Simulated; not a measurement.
# The cost of calculations on C48H34

C48H34 has 82 atoms, and is taken here with a charge of +1 and with spin multiplicity 2. A run at the B3LYP-D4/def2-SVP level (842 basis functions) took 20 s, on one NVIDIA H100 GPU and 4 threads of an AMD EPYC 7R13 (Zen 3), building on an earlier run. Every run below took under a minute.

Neighbour distances: C–C 1.40 to 1.48 Å, C–H 1.10 Å. Single points, run with an electronic-structure code. Settings: def2-SVP (842 functions); unrestricted; no search from other starts; density fitting. Each run used one NVIDIA H100 GPU and 4 threads of an AMD EPYC 7R13 (Zen 3).

| Method | Energy (hartree) | Wall time | Notes |
| --- | --- | --- | --- |
| PBE-D4 | −1845.86726 | 17 s | started from an earlier run |
| B3LYP-D4 | −1848.28574 | 20 s | started from an earlier run |
| PBE0-D4 | −1846.01671 | 35 s |  |

No ratio to PBE-D4 is drawn for B3LYP-D4 or PBE0-D4, because of different settings or a start from an earlier run.

The B3LYP-D4 run was launched with `dft run in.yaml --threads 4 --pin off --events-out ev --progress --plain --max-ram 66560MiB --backend cuda --devices 0, --max-vram 37GiB`.

Times are wall-clock times, each measured once on a shared host, where other jobs can slow it. Other jobs may have used the GPU too. The program was a development build of December 2026, and later builds may differ in speed. The results hold for the settings shown, and need not be converged.
